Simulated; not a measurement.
# The cost of calculations on C4H9GeNO

C4H9GeNO (SMILES C[CH]1CC(=O)[NH][GeH2]1) has 16 atoms, and is taken here as neutral and with spin multiplicity 1. A run at the CCSD(T)/def2-SVP level (161 basis functions) finished in 75 s, on 4 threads of an Arm Neoverse V1. Every run below took under five minutes.

Neighbour distances include: Ge–N 1.85 Å, Ge–C 1.97 Å, C–O 1.21 Å, C–N 1.37 Å. Single points, run with an electronic-structure code. Hardware for each run: 4 threads of an Arm Neoverse V1.

| Method | Basis | Energy (hartree) | Correlation energy (hartree) | Wall time | Notes |
| --- | --- | --- | --- | --- | --- |
| MP2 | def2-TZVPP (360 functions) | −2362.89689 | −1.36224 | 18 s | 15 frozen orbitals |
| CCSD(T) | def2-SVP (161 functions) | −2362.15831 | −1.21376 | 75 s | 15 frozen orbitals |

No ratio is drawn from the two times, since the runs differ in settings.

Another geometry was used too. Neighbour distances include: Ge–N 1.83 Å, Ge–C 1.99 Å, C–O 1.21 Å, C–N 1.36 Å. Single point, run with an electronic-structure code. Settings: def2-SVP (161 functions); no search from other starts. r²SCAN-D4 took 2.6 s on 4 threads of an Arm Neoverse V1. Result: energy −2364.21283 hartree.

The CCSD(T)/def2-SVP run was launched with `dft run input.yaml --threads 4 --pin off --max-ram 7830MiB --events-out events.jsonl --progress --plain --runs-dir runs`.

Times are wall-clock times, each measured once on a host shared with other jobs, which makes it rough. The times of the program are those of a development build of December 2026. Unless noted, its times include a search for a lower state from other starts. Results belong to these settings; their convergence is not shown here.
